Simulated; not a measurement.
# How long does CCSDT(Q) take for AgB?

AgB has 2 atoms, and is taken here as neutral and with spin multiplicity 3, which need not be its ground state. A run at the CCSDT(Q)/def2-TZVPP level (87 basis functions) finished in 44 s, on one NVIDIA H100 GPU and 2 threads of an AMD EPYC 7R13 (Zen 3). Every run below took under a minute.

Neighbour distances: Ag–B 2.08 Å. Single points, computed with an electronic-structure code. Settings: def2-TZVPP (87 functions); unrestricted; core potential.

| Method | Energy (hartree) | Correlation energy (hartree) | Wall time | Hardware | Notes |
| --- | --- | --- | --- | --- | --- |
| BLYP | −171.64278 | – | 7.0 s | 1 thread, AMD EPYC 7R13 (Zen 3) |  |
| PBE | −171.65245 | – | 7.0 s | 1 thread, AMD EPYC 7R13 (Zen 3) |  |
| r²SCAN | −171.71505 | – | 11 s | 1 thread, AMD EPYC 7R13 (Zen 3) |  |
| HF | −170.66096 | – | 2.9 s | 1 thread, AMD EPYC 7R13 (Zen 3) |  |
| B3LYP | −171.73511 | – | 2.6 s | 1 thread, AMD EPYC 7R13 (Zen 3) |  |
| PBE0 | −171.63434 | – | 2.9 s | 1 thread, AMD EPYC 7R13 (Zen 3) |  |
| ωB97M-V | −171.59182 | – | 10 s | 1 thread, AMD EPYC 7R13 (Zen 3) |  |
| B2PLYP | −171.48214 | – | 4.1 s | 1 thread, AMD EPYC 7R13 (Zen 3) | 5 frozen orbitals |
| RPA@PBE | −171.28407 | −0.65759 | 10 s | 1 thread, AMD EPYC 7R13 (Zen 3) | 5 frozen orbitals |
| CCSD(T) | −171.12198 | −0.46101 | 4.8 s | 1 × NVIDIA H100 + 2 threads, AMD EPYC 7R13 (Zen 3) | 5 frozen orbitals |
| CCSDT(Q) | −171.12250 | −0.46153 | 44 s | 1 × NVIDIA H100 + 2 threads, AMD EPYC 7R13 (Zen 3) | 5 frozen orbitals |

No ratio to PBE is drawn for the higher levels, because of different hardware or searches for a lower state. CCSDT(Q) lies 0.52 millihartree below CCSD(T). A busy host probably lengthened the runs of B3LYP and ωB97M-V.

The CCSDT(Q) run was launched with `dft run in.yaml --threads 2 --pin off --events-out ev --progress --plain --max-ram 16896MiB --backend cuda --devices 0, --max-vram 18GiB`.

Times are wall-clock times, each measured once on a host shared with other jobs, which makes it rough. Other jobs may have used the GPU too. The times of the program are those of a development build of December 2026. Unless noted, its times include a search for a lower state from other starts. The results hold for the settings shown, and need not be converged.
